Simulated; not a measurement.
What revPBE0 and RPA@PBE cost for GaSi3H7

GaSi3H7 has 11 atoms, and is taken here with a charge of −1 and with spin multiplicity 2. A run at the RPA@PBE/aug-cc-pVTZ level (370 basis functions) finished in 2.1 min, on 4 threads of an Intel Xeon Platinum 8259CL (Cascade Lake). Every run below took under five minutes.

Neighbour distances: Ga–Si 2.47 Å, Si–Si 2.38 Å, Ga–H 1.71 Å, Si–H 1.47 to 1.48 Å. Single point, computed with an electronic-structure code. Settings: aug-cc-pVTZ (370 functions); unrestricted. RPA@PBE (24 frozen orbitals) took 2.1 min on 4 threads of an Intel Xeon Platinum 8259CL (Cascade Lake). Result: energy −2795.19482 hartree, correlation energy −1.07747 hartree.

Another geometry was used too. Neighbour distances: Ga–Si 2.43 Å, Si–Si 2.35 Å, Ga–H 1.57 Å, Si–H 1.49 Å. Single point with forces, computed with an electronic-structure code. Settings: def2-mTZVPP (152 functions); unrestricted. revPBE0 took 5.5 s on 4 threads of an Arm Neoverse V2. Result: energy −2797.27405 hartree.

The RPA@PBE/aug-cc-pVTZ run was launched with:
    dft run input.yaml --threads 4 --pin off --max-ram 10800MiB --backend cpu --events-out ev --progress --plain --runs-dir out

Each time is the wall time of a single run on a shared host, where other jobs can slow it. The program was a development build of December 2026, and later builds may differ in speed. Unless noted, its times include a search for a lower state from other starts. Results belong to these settings; their convergence is not shown here.
